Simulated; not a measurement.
# How long does r²SCAN take for Zr4PN?

The system is a crystal of composition Zr4PN. A relaxation of cell and atoms at the r²SCAN level (12 atoms, 8×8×8 k mesh) needed 21 min, on 2 threads of an Arm Neoverse V1.

Starting cell: 12 atoms, space group I4_1md, edges of 6.691 Å, angles of 105.9°, 105.9° and 116.8°, 18.97 Å³ per atom. Relaxation of cell and atoms, computed with an electronic-structure code. Further output: fields on a grid. Settings: plane waves to 500 eV with PAW; an 8×8×8 k mesh; no spin polarisation. r²SCAN took 21 min on 2 threads of an Arm Neoverse V1. Result: relaxed volume 19.06 Å³/atom, no gap.

Starting cell: 12 atoms, space group Cmmm, edges of 6.633 Å, angles of 105.9°, 105.9° and 116.9°, 18.48 Å³ per atom. Relaxation of cell and atoms, computed with an electronic-structure code. Settings: plane waves to 420 eV with PAW; an 8×8×8 k mesh; no spin polarisation. PBEsol took 12 min on 2 threads of an AMD EPYC (Zen 3). Result: relaxed volume 18.48 Å³/atom, no gap.

The r²SCAN run was launched with `dft run input.yaml --threads 2 --pin off --max-ram 5120MiB --backend cpu --events-out ev --progress --plain --runs-dir out`.

Each time is the wall time of a single run on a shared host, where other jobs can slow it. The times of the program are those of a development build of December 2026. Results belong to these settings; their convergence is not shown here.
